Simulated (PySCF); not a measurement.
# Timings for C5H5F: PW91 and PBE0

C5H5F (SMILES CC(F)=C1C=C1) has 11 atoms, and is taken here as neutral and with spin multiplicity 1. An NMR calculation at the PBE0/pcSseg-1 level (127 basis functions) finished in 11 s in PySCF, on 1 thread of an Intel Xeon Platinum 8488C (Sapphire Rapids). Every run below took under a minute.

Neighbour distances: C–F 1.38 Å, C–C 1.31 to 1.49 Å, C–H 1.06 to 1.09 Å. NMR calculations with field gradients, computed with PySCF 2.14.0 (with in-house routines). Settings: density fitting. Each one ran with 1 thread of an Intel Xeon Platinum 8488C (Sapphire Rapids).

| Method | Basis | Mean C shielding (ppm) | Mean H shielding (ppm) | HOMO–LUMO gap (eV) | Wall time | Notes |
| --- | --- | --- | --- | --- | --- | --- |
| PW91 | 3-21G (64 functions) | 114.6 | 28.84 | 2.92 | 11 s | also a triplet excitation |
| PBE0 | pcSseg-1 (127 functions) | 82.5 | 27.21 | 5.09 | 11 s |  |

No ratio is drawn from the two times, since the runs differ in settings.

Each time is the wall time of a single run on a shared host, where other jobs can slow it. The results hold for the settings shown, and need not be converged.
